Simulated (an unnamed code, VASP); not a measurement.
# How long does r²SCAN take for NiSn?

The system is a crystal of composition NiSn. A run at the r²SCAN level (2 atoms, 18×18×18 k mesh) took 7.1 min in VASP, with 1 MPI rank on an Intel Xeon Platinum 8259CL (Cascade Lake).

Starting cell: 4 atoms, space group P6_3/mmc, edges of 4.341, 4.341 and 4.104 Å, angles of 90°, 90° and 120°, 16.75 Å³ per atom. Relaxation of cell and atoms, run with the unnamed code. Further output: populations and fields on a grid. Settings: plane waves to 420 eV with PAW; a 12×12×6 k mesh; no spin polarisation; PBE. Result: relaxed volume 17.57 Å³/atom, no gap.

Another cell: 2 atoms, space group Fm-3m, edges of 3.687 Å, angles of 60°, 17.72 Å³ per atom. Single point, run with VASP 6.6.1. Settings: plane waves to 660 eV with PAW (Ni, Sn_d); an 18×18×18 k mesh; no spin polarisation. r²SCAN took 7.1 min with 1 MPI rank on an Intel Xeon Platinum 8259CL (Cascade Lake). Result: no gap, pressure 0.2 GPa.

The time of r²SCAN includes a first step with PBE, which took 2.1 min.

Each step of the r²SCAN run was launched with `mpirun -np 1 vasp_std > vasp.out`.

Each time is the wall time of a single run on a shared host, where other jobs can slow it. The unnamed code was a development build of December 2026. The results hold for the settings shown, and need not be converged.
